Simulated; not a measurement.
# Ge2Si2H: results and run times by method

Ge2Si2H (SMILES [Si]1=[Si]2[GeH]=[Ge]12) has 5 atoms, and is taken here as neutral and with spin multiplicity 2. A run at the r²SCAN-D4/def2-SVP level (105 basis functions) took 3.3 s, on 2 threads of an Intel Xeon 6975P-C (Granite Rapids).

Neighbour distances: Ge–Ge 2.60 Å, Ge–Si 2.42 to 2.60 Å, Si–Si 2.28 Å, Ge–H 1.79 Å. Single points, run with an electronic-structure code. Settings: unrestricted. Hardware for each run: 2 threads of an Intel Xeon 6975P-C (Granite Rapids).
- r²SCAN-D4 (def2-SVP, 105 functions; no search from other starts): 3.3 s; energy −4732.76061 hartree
- HF (STO-3G, 55 functions): 2.8 s; energy −4675.09533 hartree

No ratio is drawn from the two times, since the runs differ in settings.

The r²SCAN-D4/def2-SVP run was launched with `dft run input.yaml --threads 2 --pin off --max-ram 4350MiB --events-out events.jsonl --progress --plain --runs-dir runs`.

Each time is the wall time of a single run on a host shared with other jobs, which makes it rough. The times of the program are those of a development build of December 2026. Unless noted, its times include a search for a lower state from other starts. The results hold for the settings shown, and need not be converged.
